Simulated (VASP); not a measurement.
Timings for Cs2Bi: PBE and PBE0

The system is a crystal of composition Cs2Bi. A run at the PBE0 level (6 atoms, 2×2×2 k mesh) needed 12 min in VASP, on one NVIDIA H100 GPU and 1 MPI rank on an AMD EPYC 7R13 (Zen 3).

Cell: 6 atoms, space group I4/mmm, edges of 5.362, 5.362 and 10.192 Å, angles of 74.7°, 74.7° and 90°, 45.33 Å³ per atom. Single point with forces and stress, run with VASP 6.6.1. Settings: plane waves to 520 eV with PAW (Bi_d, Cs_sv); a 2×2×2 k mesh; no spin polarisation. PBE0 (PRECFOCK = Fast) took 12 min on one NVIDIA H100 GPU and 1 MPI rank on an AMD EPYC 7R13 (Zen 3). Result: no gap, pressure 2.9 GPa, largest force 0.341 eV/Å.

The time of PBE0 includes a first step with PBE, which took 25 s.

Another cell: 6 atoms, space group I4/mmm, edges of 5.148, 5.148 and 10.521 Å, angles of 75.8°, 75.8° and 90°, 43.60 Å³ per atom. Single point with forces and stress, run with VASP 6.6.1. Settings: plane waves to 500 eV with PAW (Bi_d, Cs_sv); a 7×7×7 k mesh; no spin polarisation. PBE took 5.6 min with 1 MPI rank on an Intel Xeon. Result: no gap, pressure 5.1 GPa, largest force 0.011 eV/Å.

Each step of the PBE0 run was launched with:
    mpirun -np 1 vasp_std > vasp.out

Each time is the wall time of a single run on a host shared with other jobs, which makes it rough. Other jobs may have used the GPU too. The 2×2×2 mesh is coarse, and a denser one would cost more. Results belong to these settings; their convergence is not shown here.
